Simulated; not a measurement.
# How long does PBE0 take for ZrHSeF3?

ZrHSeF3 has 6 atoms, and is taken here with a charge of −1 and with spin multiplicity 2. A run at the PBE0/def2-TZVPD level (226 basis functions) took 15 s, on 2 threads of an Arm Neoverse V1. Every run below took under a minute.

Neighbour distances: Zr–Se 2.58 Å, Zr–F 1.89 Å, Se–H 1.48 Å. Single point, run with an electronic-structure code. Settings: def2-TZVPD (226 functions); unrestricted; no search from other starts; core potential. PBE0 took 15 s on 2 threads of an Arm Neoverse V1. Result: energy −2748.60655 hartree.

Another geometry was used too. Neighbour distances: Zr–Se 2.58 Å, Zr–F 1.89 Å, Se–H 1.47 Å. Single point with forces, computed with an electronic-structure code. Settings: x2c-TZVPPall (234 functions); unrestricted; no search from other starts. r²SCAN50-D4 took 23 s on 4 threads of an Arm Neoverse V1. Result: energy −6328.84064 hartree.

The PBE0/def2-TZVPD run was launched with `dft run input.yaml --threads 2 --pin off --max-ram 5220MiB --events-out events.jsonl --progress --plain --runs-dir runs`.

Times are wall-clock times, each measured once on a shared host, where other jobs can slow it. The times of the program are those of a development build of December 2026. Results belong to these settings; their convergence is not shown here.
